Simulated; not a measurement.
# Timings for Ga2Te3: PBE, CCSD(T) and more

Ga2Te3 has 5 atoms, and is taken here as neutral and with spin multiplicity 1. A run at the CCSD(T)/def2-SVP level (142 basis functions) finished in 36 s, on 4 threads of an AMD EPYC 7B13 (Zen 3), building on an earlier run. Every run below took under a minute.

Neighbour distances: Te–Te 2.78 Å, Ga–Te 2.96 to 3.11 Å. Single points, computed with an electronic-structure code. Settings: no search from other starts; core potential; started from an earlier run. Each one ran with 4 threads of an AMD EPYC 7B13 (Zen 3).
- PBE-D4 (def2-TZVP, 246 functions; also forces): 3.6 s; energy −4653.38088 hartree, HOMO–LUMO gap 1.26 eV, dipole 0.34 D
- r²SCAN-D4 (def2-TZVP, 246 functions): 6.0 s; energy −4654.24277 hartree, HOMO–LUMO gap 1.49 eV
- HF (def2-TZVP, 246 functions): 8.5 s; energy −4647.64658 hartree, HOMO–LUMO gap 7.27 eV
- PBE0-D4 (def2-TZVP, 246 functions): 8.5 s; energy −4653.49506 hartree, HOMO–LUMO gap 2.75 eV
- r²SCAN0-D4 (def2-TZVP, 246 functions): 11 s; energy −4654.10377 hartree, HOMO–LUMO gap 2.88 eV
- CCSD(T) (def2-SVP, 142 functions; 30 frozen orbitals): 36 s; energy −4647.90328 hartree, correlation energy −0.78799 hartree

No ratio to PBE-D4/def2-TZVP is drawn for the higher levels, since the runs differ in settings.

The CCSD(T)/def2-SVP run was launched with `dft run in.yaml --threads 4 --pin off --events-out ev --progress --plain --max-ram 4787MiB`.

Each time is the wall time of a single run on a shared host, where other jobs can slow it. The times of the program are those of a development build of December 2026. Results belong to these settings; their convergence is not shown here.
